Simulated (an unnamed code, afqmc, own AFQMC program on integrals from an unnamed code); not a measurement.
# PtH2O: results and run times by method

PtH2O has 4 atoms, and is taken here as neutral and with spin multiplicity 1.

Neighbour distances: Pt–O 2.03 Å, O–H 0.97 Å. The geometry need not be a minimum. Single points, computed with the unnamed code. Settings: core potential.

| Method | Basis | Energy (hartree) | Correlation energy (hartree) | Wall time | Hardware | Notes |
| --- | --- | --- | --- | --- | --- | --- |
| PBE | def2-SVP (56 functions) | −195.60735 | – | 6.5 s | 1 thread, Intel Xeon Platinum 8581C (Emerald Rapids) | unrestricted |
| r²SCAN | def2-SVP (56 functions) | −195.65109 | – | 43 s | 1 thread, Arm Neoverse V1 | unrestricted |
| HF | def2-SVP (56 functions) | −194.33499 | – | 3.6 s | 1 thread, Intel Xeon Platinum 8581C (Emerald Rapids) | unrestricted |
| B3LYP | def2-SVP (56 functions) | −195.69011 | – | 3.0 s | 1 thread, Intel Xeon Platinum 8581C (Emerald Rapids) | unrestricted |
| CAM-B3LYP | def2-SVP (56 functions) | −195.56630 | – | 4.0 s | 1 thread, Intel Xeon Platinum 8581C (Emerald Rapids) | unrestricted |
| r²SCAN0 | def2-SVP (56 functions) | −195.57564 | – | 12 s | 1 thread, Intel Xeon Platinum 8581C (Emerald Rapids) | unrestricted |
| B2PLYP | def2-SVP (56 functions) | −195.32977 | – | 7.5 s | 1 thread, Intel Xeon Platinum 8581C (Emerald Rapids) | 5 frozen orbitals; unrestricted |
| MP2 | def2-SVP (56 functions) | −194.77092 | −0.43594 | 3.8 s | 1 thread, Intel Xeon Platinum 8581C (Emerald Rapids) | 5 frozen orbitals; unrestricted; also forces |
| RPA@PBE | def2-SVP (56 functions) | −194.95598 | −0.66167 | 9.0 s | 1 thread, Intel Xeon Platinum 8581C (Emerald Rapids) | 5 frozen orbitals; unrestricted |
| CCSD(T) | def2-TZVPP (115 functions) | −195.05870 | −0.62936 | 13 s | 1 thread, Arm Neoverse V1 | 5 frozen orbitals |
| CCSD(T) | def2-QZVPP (205 functions) | −195.10623 | −0.67221 | 5.0 min | 1 thread, Arm Neoverse V1 | 5 frozen orbitals |
| CCSDT(Q) | def2-SVP (56 functions) | −194.79389 | −0.45889 | 19 s | 1 × NVIDIA H100 + 1 thread, AMD EPYC 7R13 (Zen 3) | 5 frozen orbitals; unrestricted |

No ratio to PBE/def2-SVP is drawn for the higher levels, because of different hardware or settings or searches for a lower state. ⟨S²⟩ of the unrestricted determinant reaches 0.67, against 0.00 for a pure spin state. The T1 diagnostic reaches 0.089, so coupled cluster is less dependable here than usual.

The geometry is the same as above. Single points, computed with afqmc (an in-house AFQMC program). Settings: unrestricted; 18 correlated electrons; integrals made beforehand.

| Method | Basis | Energy (hartree) | Hardware | Notes |
| --- | --- | --- | --- | --- |
| AFQMC/CISD | def2-SVP (56 functions) | −194.79362 | 1 thread, Arm Neoverse V1 | phaseless, with the CISD trial state; statistical error 1.28 millihartree |
| AFQMC/CISD | def2-TZVPP (115 functions) | −195.05714 | 1 × NVIDIA H100 + 2 threads, AMD EPYC 7R13 (Zen 3) | phaseless, with the CISD trial state; statistical error 0.65 millihartree |

The AFQMC/CISD/def2-TZVPP run was launched with `afqmc ham --method phaseless --trial cisd --walkers 2700 --populations 20 --least-time 60 --time-step 0.005 --steps-per-block 50 --equilibration-blocks 40 --max-blocks 4000 --target-error 0.00026 --factor-cut 1e-05 --start spin_pure --seed 5338 --release-times 0.24,0.6,1.2,1.8,2.6 --release-step 0.04 --release-every 4 --taylor-order 6`.

Each time is the wall time of a single run on a host shared with other jobs, which makes it rough. Other jobs may have used the GPU too. The unnamed code was a development build of December 2026, and later builds may differ in speed. Unless noted, its times include a search for a lower state from other starts. Results belong to these settings; their convergence is not shown here.
